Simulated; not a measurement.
# The cost of calculations on SnSi2NH6Cl

SnSi2NH6Cl (SMILES [SiH3]N[SiH](Cl)[SnH]) has 11 atoms, and is taken here as neutral and with spin multiplicity 1. A run at the r²SCAN-D4/def2-SVP level (124 basis functions) finished in 2.2 s, on 2 threads of a virtual AMD Turin (Zen 5). Every run below took under ten seconds.

Neighbour distances include: Sn–Si 2.61 Å, Si–Cl 2.05 Å, Si–N 1.71 to 1.76 Å, Sn–H 1.79 Å. Single points, run with an electronic-structure code. Each one ran with 2 threads of a virtual AMD Turin (Zen 5).

| Method | Basis | Energy (hartree) | HOMO–LUMO gap (eV) | Wall time | Notes |
| --- | --- | --- | --- | --- | --- |
| r²SCAN-D4 | def2-SVP (124 functions) | −1311.50671 | 2.12 | 2.2 s | no search from other starts; core potential |
| HF | STO-3G (65 functions) | −7046.37589 | – | 0.90 s |  |

No cost ratio is given, since the runs differ in settings.

The r²SCAN-D4/def2-SVP run was launched with `dft run input.yaml --threads 2 --pin off --max-ram 5220MiB --events-out events.jsonl --progress --plain --runs-dir runs`.

Times are wall-clock times, each measured once on a shared host, where other jobs can slow it. The times of the program are those of a development build of December 2026. Unless noted, its times include a search for a lower state from other starts. The results hold for the settings shown, and need not be converged.
